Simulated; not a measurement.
How long does r²SCAN take for HgBr2?

The system is a crystal of composition HgBr2. A relaxation of cell and atoms at the r²SCAN+rVV10 level (6 atoms, 4×4×4 k mesh) took 2.6 min, on 2 threads of an AMD EPYC 7R13 (Zen 3). Every run below took under ten minutes.

Starting cell: 6 atoms, space group Ibam, edges of 6.639 Å, angles of 112.6°, 102.4° and 113.6°, 37.12 Å³ per atom. Relaxation of cell and atoms, computed with an electronic-structure code. Further output: fields on a grid. Settings: plane waves to 500 eV with PAW; a 4×4×4 k mesh; no spin polarisation. r²SCAN+rVV10 took 2.6 min on 2 threads of an AMD EPYC 7R13 (Zen 3). Result: relaxed volume 32.50 Å³/atom, gap 2.06 eV.

Starting cell: 12 atoms, space group P1, edges of 6.614, 13.389 and 6.747 Å, angles of 112.4°, 102.6° and 113.6°, 37.90 Å³ per atom. Relaxation of cell and atoms, computed with an electronic-structure code. Settings: plane waves to 420 eV with PAW; a 4×4×4 k mesh; no spin polarisation. PBEsol took 6.9 min on one NVIDIA H100 GPU and 2 threads of an AMD EPYC 7R13 (Zen 3). Result: relaxed volume 34.53 Å³/atom, gap 2.22 eV.

The r²SCAN+rVV10 run was launched with:
    dft run input.yaml --threads 2 --pin off --max-ram 20275MiB --backend cpu --events-out ev --progress --plain --runs-dir out

Each time is the wall time of a single run on a host shared with other jobs, which makes it rough. Other jobs may have used the GPU too. The program was a development build of December 2026, and later builds may differ in speed. Gaps are read on the k mesh, which can miss the band edges. Results belong to these settings; their convergence is not shown here.
